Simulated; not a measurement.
The cost of calculations on AlSiH4O

AlSiH4O has 7 atoms, and is taken here as neutral and with spin multiplicity 2. A run at the CCSD(T)/def2-TZVPP level (171 basis functions) needed 58 s, on 2 threads of an Arm Neoverse V2. Every run below took under a minute.

Neighbour distances include: Al–Si 2.68 Å, Si–O 1.88 Å, Al–O 1.85 Å, Si–H 1.66 Å. Single points, run with an electronic-structure code. Settings: def2-TZVPP (171 functions); unrestricted. Hardware for each run: 2 threads of an Arm Neoverse V2.

Method     Energy (hartree)  Correlation energy (hartree)  Wall time  Notes
PBE-D4     −609.21680        –                             2.5 s
r²SCAN-D4  −609.49400        –                             6.0 s
B3LYP-D4   −609.64231        –                             3.3 s
PBE0-D4    −609.26806        –                             3.2 s
ωB97M-V    −609.51585        –                             13 s
CCSD(T)    −608.57081        −0.48151                      58 s       11 frozen orbitals

No ratio to PBE-D4 is drawn for the higher levels, because of different settings or searches for a lower state.

The CCSD(T) run was launched with:
    dft run in.yaml --threads 2 --pin off --events-out ev --progress --plain --max-ram 4352MiB

Times are wall-clock times, each measured once on a shared host, where other jobs can slow it. The program was a development build of December 2026, and later builds may differ in speed. Unless noted, its times include a search for a lower state from other starts. The results hold for the settings shown, and need not be converged.
